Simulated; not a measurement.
# C2LiSe: results and run times by method

C2LiSe (SMILES [Li][C+]=C=[Se]) has 4 atoms, and is taken here with a charge of +1 and with spin multiplicity 3, which need not be its ground state. A run at the CCSD(T)/def2-TZVPP level (129 basis functions) needed 24 s, on 2 threads of an Arm Neoverse V2. Every run below took under a minute.

Neighbour distances: C–Se 1.70 Å, C–C 1.27 Å, Li–C 2.02 Å. Single points, run with an electronic-structure code. Settings: unrestricted. Each one ran with 2 threads of an Arm Neoverse V2.
- PBE0 (def2-TZVPD, 148 functions; also forces): 5.7 s; energy −2484.57351 hartree
- CCSD(T) (def2-TZVPP, 129 functions; 11 frozen orbitals): 24 s; energy −2483.35223 hartree, correlation energy −0.58012 hartree

No ratio is drawn from the two times, since the runs differ in settings. ⟨S²⟩ of the unrestricted determinant reaches 2.27, against 2.00 for a pure spin state.

The CCSD(T)/def2-TZVPP run was launched with `dft run input.yaml --threads 2 --pin off --max-ram 4350MiB --events-out events.jsonl --progress --plain --runs-dir runs`.

Each time is the wall time of a single run on a shared host, where other jobs can slow it. The times of the program are those of a development build of December 2026. Unless noted, its times include a search for a lower state from other starts. The results hold for the settings shown, and need not be converged.
